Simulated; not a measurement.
# Zn2As2O7: results and run times by method

The system is a crystal of composition Zn2As2O7. A relaxation of cell and atoms at the r²SCAN level (11 atoms, 4×4×4 k mesh) needed 2.1 min, on 2 threads of an Arm Neoverse V1, building on an earlier run. Every run below took under ten minutes.

Starting cell: 11 atoms, space group C2/m, edges of 5.381, 5.381 and 4.614 Å, angles of 81.4°, 81.4° and 103.8°, 11.44 Å³ per atom. Relaxation of cell and atoms, run with an electronic-structure code. Further output: DOS, populations and fields on a grid. Settings: plane waves to 500 eV with PAW; a 4×4×4 k mesh; no spin polarisation; started from an earlier run. r²SCAN took 2.1 min on 2 threads of an Arm Neoverse V1. Result: relaxed volume 11.89 Å³/atom, gap 2.80 eV.

Starting cell: 11 atoms, space group C2/m, edges of 5.481, 5.481 and 4.863 Å, angles of 98.9°, 98.9° and 103.9°, 12.49 Å³ per atom. Relaxation of cell and atoms, run with an electronic-structure code. Further output: fields on a grid. Settings: plane waves to 420 eV with PAW; a 6×6×6 k mesh; no spin polarisation. PBE took 6.9 min on 1 thread of an Arm Neoverse V1. Result: relaxed volume 12.44 Å³/atom, gap 1.88 eV.

The r²SCAN run was launched with `dft run input.yaml --threads 2 --pin off --max-ram 3584MiB --backend cpu --events-out ev --progress --plain --runs-dir out`.

Times are wall-clock times, each measured once on a shared host, where other jobs can slow it. The times of the program are those of a development build of December 2026. Gaps are read on the k mesh, which can miss the band edges. Results belong to these settings; their convergence is not shown here.
